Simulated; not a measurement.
# What HSE06 and PBE0 cost for CH3ClF3MoN

CH3ClF3MoN has 10 atoms, and is taken here with a charge of −1 and with spin multiplicity 2. A run at the PBE0/def2-SVPD level (194 basis functions) took 11 s, on 2 threads of an Arm Neoverse V2.

Neighbour distances include: Mo–Cl 2.30 Å, Mo–F 1.85 to 1.86 Å, Mo–N 1.67 Å, C–N 1.41 Å. Single point, computed with an electronic-structure code. Settings: def2-SVPD (194 functions); unrestricted; no search from other starts; core potential. PBE0 took 11 s on 2 threads of an Arm Neoverse V2. Result: energy −921.89570 hartree.

Another geometry was used too. Neighbour distances include: Mo–Cl 2.23 Å, Mo–F 1.74 to 1.89 Å, Mo–N 1.53 Å, C–N 1.65 Å. The geometry need not be a minimum. Single point with forces, computed with an electronic-structure code. Settings: def2-SVPD (194 functions); unrestricted; core potential. HSE06 took 7.0 s on 4 threads of an Intel Xeon Platinum 8488C (Sapphire Rapids). Result: energy −921.68013 hartree.

The PBE0 run was launched with `dft run input.yaml --threads 2 --pin off --max-ram 6090MiB --events-out events.jsonl --progress --plain --runs-dir runs`.

Times are wall-clock times, each measured once on a host shared with other jobs, which makes it rough. The times of the program are those of a development build of December 2026. Unless noted, its times include a search for a lower state from other starts. The results hold for the settings shown, and need not be converged.
